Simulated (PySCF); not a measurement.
# How long does B3LYP take for C5H8FNO?

C5H8FNO (SMILES CN(C)C(=O)C=CF) has 16 atoms, and is taken here as neutral and with spin multiplicity 1. A TDDFT calculation at the B3LYP/def2-SVPD level (230 basis functions) needed 28 s in PySCF, on 1 thread of an Arm Neoverse V1. Every run below took under a minute.

Neighbour distances include: C–F 1.34 Å, C–O 1.22 Å, C–N 1.35 to 1.44 Å, C–C 1.32 to 1.49 Å. TDDFT calculations with polarisability, run with PySCF 2.14.0 (with in-house routines). Settings: density fitting. Each one ran with 1 thread of an Arm Neoverse V1.
- B3LYP (def2-SVPD, 230 functions; 1 singlet and 2 triplets; Tamm–Dancoff): 28 s; lowest singlet excitation 4.62 eV, HOMO–LUMO gap 5.68 eV
- PBE0 (def2-SVPD, 230 functions; 6 singlets and 2 triplets): 39 s; lowest singlet excitation 4.74 eV, HOMO–LUMO gap 6.13 eV
- mPW1PW91 (3-21G, 88 functions; 6 singlets; continuum solvent, chloroform): 11 s; lowest singlet excitation 4.90 eV, HOMO–LUMO gap 6.12 eV

No ratio to B3LYP/def2-SVPD is drawn for PBE0/def2-SVPD or mPW1PW91/3-21G, since the runs differ in settings.

Times are wall-clock times, each measured once on a host shared with other jobs, which makes it rough. Results belong to these settings; their convergence is not shown here.
